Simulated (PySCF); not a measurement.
# C8H12: results and run times by method

C8H12 (SMILES C=CC1CC2CC2C1) has 20 atoms, and is taken here as neutral and with spin multiplicity 1. A TDDFT calculation at the PBE0/def2-SVPD level (256 basis functions) needed 54 s in PySCF, on 1 thread of an Arm Neoverse V1.

Neighbour distances: C–C 1.32 to 1.54 Å, C–H 1.08 to 1.09 Å. TDDFT calculations with polarisability, computed with PySCF 2.14.0 (with in-house routines). Settings: density fitting. Each one ran with 1 thread of an Arm Neoverse V1.

| Method | Basis | Lowest singlet excitation (eV) | HOMO–LUMO gap (eV) | Wall time | Notes |
| --- | --- | --- | --- | --- | --- |
| OLYP | pcseg-1 (172 functions) | 6.03 | 5.74 | 32 s | 3 singlets and 2 triplets; Tamm–Dancoff |
| PBE0 | def2-SVPD (256 functions) | 7.08 | 7.79 | 54 s | 6 singlets and 2 triplets |

No cost ratio is given, since the runs differ in settings.

Times are wall-clock times, each measured once on a host shared with other jobs, which makes it rough. Results belong to these settings; their convergence is not shown here.
